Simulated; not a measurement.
# CH7FO3Si2: results and run times by method

CH7FO3Si2 (SMILES CO[SiH2][Si](O)(O)F) has 14 atoms, and is taken here as neutral and with spin multiplicity 1. A run at the CCSD(T)/def2-TZVPP level (337 basis functions) needed 7.0 s, on one NVIDIA H100 GPU and 2 threads of an AMD EPYC 7R13 (Zen 3). Every run below took under ten seconds.

Neighbour distances include: Si–Si 2.33 Å, Si–F 1.60 Å, Si–O 1.62 to 1.65 Å, C–O 1.41 Å. Single points, run with an electronic-structure code. Hardware for each run: one NVIDIA H100 GPU and 2 threads of an AMD EPYC 7R13 (Zen 3).

| Method | Basis | Energy (hartree) | Correlation energy (hartree) | HOMO–LUMO gap (eV) | Dipole (D) | Wall time | Notes |
| --- | --- | --- | --- | --- | --- | --- | --- |
| PBE-D4 | def2-TZVPP (337 functions) | −946.52625 | – | 5.51 | 1.51 | 1.9 s | also forces |
| r²SCAN-D4 | def2-TZVPP (337 functions) | −946.98778 | – | 6.18 | 1.54 | 2.3 s | also forces |
| PBE0-D4 | def2-TZVPP (337 functions) | −946.58965 | – | 7.87 | – | 1.7 s |  |
| ωB97M-V | def2-TZVPP (337 functions) | −947.05824 | – | 11.74 | 1.57 | 6.0 s | also forces |
| ωB97X-V | def2-TZVPP (337 functions) | −946.99865 | – | 12.28 | – | 2.3 s |  |
| B2PLYP | def2-TZVPP (337 functions) | −946.74109 | – | – | – | 2.4 s | 15 frozen orbitals |
| MP2 | def2-QZVPP (635 functions) | −945.76748 | −1.48569 | – | – | 3.3 s | 15 frozen orbitals |
| CCSD(T) | def2-TZVPP (337 functions) | −945.70559 | −1.46050 | – | – | 7.0 s | 15 frozen orbitals |

No ratio to PBE-D4/def2-TZVPP is drawn for the higher levels, because of different settings or a GPU on a shared host.

The CCSD(T)/def2-TZVPP run was launched with `dft run in.yaml --threads 2 --pin off --events-out ev --progress --plain --max-ram 22528MiB --backend cuda --devices 0, --max-vram 18GiB`.

Each time is the wall time of a single run on a host shared with other jobs, which makes it rough. Other jobs may have used the GPU too. The times of the program are those of a development build of December 2026. Unless noted, its times include a search for a lower state from other starts. Results belong to these settings; their convergence is not shown here.
